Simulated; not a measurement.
# The cost of calculations on CaCd2N2

The system is a crystal of composition CaCd2N2. A run at the HSE06 level (5 atoms, 6×6×2 k mesh) took 21 s, on 4 threads of an Arm Neoverse V1. Every run below took under a minute.

Cell: 5 atoms, space group P-3m1, edges of 3.683, 3.683 and 6.524 Å, angles of 90°, 90° and 120°, 15.33 Å³ per atom. Single points with forces, stress and fields on a grid, computed with an electronic-structure code. Settings: plane waves to 420 eV with PAW; no spin polarisation. Each run used 4 threads of an Arm Neoverse V1.

| Method | k mesh | Gap (eV) | Pressure (GPa) | Largest force (eV/Å) | Wall time |
| --- | --- | --- | --- | --- | --- |
| PBEsol | 6×6×4 | none | −2.2 | 0.026 | 1.6 s |
| HSE06 | 6×6×2 | 0.45 | −0.3 | 0.159 | 21 s |

No cost ratio is given, since the runs differ in settings.

The HSE06 run was launched with `dft run input.yaml --threads 4 --pin off --max-ram 4608MiB --backend cpu --events-out ev --progress --plain --runs-dir out`.

Times are wall-clock times, each measured once on a shared host, where other jobs can slow it. The times of the program are those of a development build of December 2026. Gaps are read on the k mesh, which can miss the band edges. The results hold for the settings shown, and need not be converged.
